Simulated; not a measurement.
# What r²SCAN and CCSD(T) cost for CH5F3GeOSi

CH5F3GeOSi (SMILES [OH][GeH]([SiH3])[C](F)(F)F) has 12 atoms, and is taken here as neutral and with spin multiplicity 1. A run at the CCSD(T)/def2-SVP level (145 basis functions) needed 1.7 min, on 2 threads of an Intel Xeon at 2.5 GHz (Skylake/Cascade Lake). Every run below took under five minutes.

Neighbour distances include: Ge–Si 2.40 Å, Ge–O 1.79 Å, Ge–C 2.00 Å, C–F 1.34 to 1.35 Å. Single points, run with an electronic-structure code. Each run used 2 threads of an Intel Xeon at 2.5 GHz (Skylake/Cascade Lake).

| Method | Basis | Energy (hartree) | Correlation energy (hartree) | Wall time | Notes |
| --- | --- | --- | --- | --- | --- |
| MP2 | def2-TZVPP (315 functions) | −2779.99740 | −1.52440 | 30 s | 19 frozen orbitals |
| CCSD(T) | def2-SVP (145 functions) | −2778.84783 | −1.26373 | 1.7 min | 19 frozen orbitals |

No ratio is drawn from the two times, since the runs differ in settings.

Another geometry was used too. Neighbour distances include: Ge–Si 2.37 Å, Ge–O 1.76 Å, Ge–C 2.02 Å, C–F 1.34 to 1.36 Å. Single point, computed with an electronic-structure code. Settings: def2-SVP (145 functions); no search from other starts. r²SCAN-D4 took 6.6 s on 2 threads of an Intel Xeon at 2.5 GHz (Skylake/Cascade Lake). Result: energy −2781.48939 hartree, HOMO–LUMO gap 6.00 eV.

The CCSD(T)/def2-SVP run was launched with `dft run input.yaml --threads 2 --pin off --max-ram 5220MiB --events-out events.jsonl --progress --plain --runs-dir runs`.

Each time is the wall time of a single run on a host shared with other jobs, which makes it rough. The times of the program are those of a development build of December 2026. Unless noted, its times include a search for a lower state from other starts. The results hold for the settings shown, and need not be converged.
